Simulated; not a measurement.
# The cost of calculations on Sr31MoO32

The system is a supercell of composition Sr31MoO32 with a charge of −1 per cell. A run at the HSE06 level (64 atoms, 1×1×1 shifted k mesh) finished in 33 s, on one NVIDIA GB200 GPU and 8 threads of an Arm Neoverse V2. Every run below took under a minute.

Cell: 64 atoms, edges of 10.245 Å, angles of 90°, 16.80 Å³ per atom. Single points with forces, populations and analysis of states, run with an electronic-structure code. Settings: a 1×1×1 shifted k mesh; spin-polarised; symmetry off. Each run used one NVIDIA GB200 GPU and 8 threads of an Arm Neoverse V2.

| Method | Basis | Gap (eV) | Largest force (eV/Å) | Net moment (μB) | Wall time |
| --- | --- | --- | --- | --- | --- |
| r²SCAN | PAW, 500 eV | 0.54 | 0.350 | 1.00 | 9.0 s |
| HSE06 | PAW, 420 eV | 1.15 | 0.510 | 1.00 | 33 s |

No ratio is drawn from the two times, since the runs differ in settings.

The HSE06 run was launched with `dft run in.yaml --threads 8 --pin off --max-ram 118750MiB --runs-dir r --events-out ev --progress --plain --backend cuda --devices 0, --max-vram 170GiB`.

Each time is the wall time of a single run on a shared host, where other jobs can slow it. Other jobs may have used the GPU too. The program was a development build of December 2026, and later builds may differ in speed. With spin, its times can include a search for a lower state. Gaps lie between the cell's highest filled and lowest empty level on the k mesh. The results hold for the settings shown, and need not be converged.
